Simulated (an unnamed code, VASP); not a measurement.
# Li32S15 at 2 levels of theory: results, times and hardware

The system is a supercell of composition Li32S15 with a charge of +1 per cell. A run at the r²SCANh level (47 atoms, 1×1×1 k mesh) needed 32 min in VASP, on one NVIDIA H100 GPU and 1 MPI rank on an AMD EPYC 7R13 (Zen 3).

Cell: 47 atoms, edges of 9.856 Å, angles of 109.5°, 15.68 Å³ per atom. Single point with forces, stress, populations and field gradients, computed with VASP 6.6.1. Settings: plane waves to 520 eV with PAW (Li_sv, S); a 1×1×1 k mesh; spin-polarised; total moment held. r²SCANh (PRECFOCK = Fast) took 32 min on one NVIDIA H100 GPU and 1 MPI rank on an AMD EPYC 7R13 (Zen 3). Result: largest force 0.049 eV/Å, net moment 1.00 μB.

The time of r²SCANh includes a first step with PBE, which took 1.9 min.

Another structure of this composition, at the start: 47 atoms, edges of 9.795 Å, angles of 109.5°, 15.39 Å³ per atom. Relaxation of the atoms, run with the unnamed code. Further output: populations and fields on a grid. Settings: plane waves to 420 eV with PAW; a 2×2×2 shifted k mesh; spin-polarised; PBEsol. Result: gap 1.03 eV, net moment 1.00 μB.

Each step of the r²SCANh run was launched with `mpirun -np 1 vasp_std > vasp.out`.

Times are wall-clock times, each measured once on a host shared with other jobs, which makes it rough. Other jobs may have used the GPU too. The unnamed code was a development build of December 2026. Gaps lie between the cell's highest filled and lowest empty level on the k mesh. The 1×1×1 mesh is coarse, and a denser one would cost more. The results hold for the settings shown, and need not be converged.
